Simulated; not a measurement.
# The cost of calculations on HTeO2

HTeO2 has 4 atoms, and is taken here as neutral and with spin multiplicity 2. A run at the CCSD(T)/def2-TZVPP level (126 basis functions) needed 2.8 min, on 2 threads of an Arm Neoverse V1. Every run below took under five minutes.

Neighbour distances: Te–O 1.81 Å, Te–H 1.70 Å. Single points, run with an electronic-structure code. Settings: def2-TZVPP (126 functions); unrestricted; core potential. Each one ran with 2 threads of an Arm Neoverse V1.
- PBE-D4: 3.8 s; energy −418.87396 hartree
- r²SCAN-D4: 11 s; energy −419.05362 hartree
- B3LYP-D4: 5.5 s; energy −419.10401 hartree
- PBE0-D4: 5.5 s; energy −418.86048 hartree
- ωB97M-V: 32 s; energy −418.92871 hartree
- CCSD(T) (6 frozen orbitals): 2.8 min; energy −418.16953 hartree, correlation energy −0.94262 hartree

No ratio to PBE-D4 is drawn for the higher levels, because of different settings or searches for a lower state. The T1 diagnostic reaches 0.065, so coupled cluster is less dependable here than usual.

The CCSD(T) run was launched with `dft run in.yaml --threads 2 --pin off --events-out ev --progress --plain --max-ram 4352MiB`.

Times are wall-clock times, each measured once on a shared host, where other jobs can slow it. The times of the program are those of a development build of December 2026. Unless noted, its times include a search for a lower state from other starts. Results belong to these settings; their convergence is not shown here.
